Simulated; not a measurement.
C2H6Ge at 11 levels of theory: results, times and hardware

C2H6Ge has 9 atoms, and is taken here as neutral and with spin multiplicity 1. A run at the CCSD(T)/def2-TZVPP level (194 basis functions) needed 43 s, on 4 threads of an Arm Neoverse V2, building on an earlier run. Every run below took under a minute.

Neighbour distances: Ge–C 2.01 Å, C–H 1.10 Å. Single points, run with an electronic-structure code. Settings: no search from other starts. Each one ran with 4 threads of an Arm Neoverse V2.

Method     Basis                       Energy (hartree)  Correlation energy (hartree)  HOMO–LUMO gap (eV)  Wall time  Notes
BLYP-D4    def2-TZVP (146 functions)   −2156.84617       –                             1.97                0.95 s     started from an earlier run
revPBE-D4  def2-TZVP (146 functions)   −2156.65904       –                             2.06                0.95 s     started from an earlier run
r²SCAN-D4  def2-TZVP (146 functions)   −2156.75891       –                             2.34                2.0 s      started from an earlier run
HF         6-31G (57 functions)        −2154.19900       –                             9.04                0.25 s
B3LYP-D4   def2-TZVP (146 functions)   −2156.88865       –                             3.45                1.2 s      started from an earlier run
HSE06-D4   def2-TZVP (146 functions)   −2156.45754       –                             3.10                1.4 s      started from an earlier run
PBE0-D4    def2-TZVP (146 functions)   −2156.46259       –                             3.86                1.4 s      started from an earlier run
PBE-QIDH   def2-TZVP (146 functions)   −2156.10960       –                             –                   2.0 s      11 frozen orbitals; started from an earlier run
MP2        def2-TZVP (146 functions)   −2155.17057       −0.57926                      –                   1.1 s      11 frozen orbitals; started from an earlier run
RPA@PBE    def2-TZVP (146 functions)   −2155.50686       −0.95847                      –                   2.0 s      11 frozen orbitals; started from an earlier run
CCSD(T)    def2-TZVPP (194 functions)  −2155.24658       −0.65314                      –                   43 s       11 frozen orbitals; started from an earlier run

No ratio to BLYP-D4/def2-TZVP is drawn for the higher levels, because of different settings or a start from an earlier run.

The CCSD(T)/def2-TZVPP run was launched with:
    dft run in.yaml --threads 4 --pin off --events-out ev --progress --plain --max-ram 3916MiB

Times are wall-clock times, each measured once on a host shared with other jobs, which makes it rough. The times of the program are those of a development build of December 2026. Results belong to these settings; their convergence is not shown here.
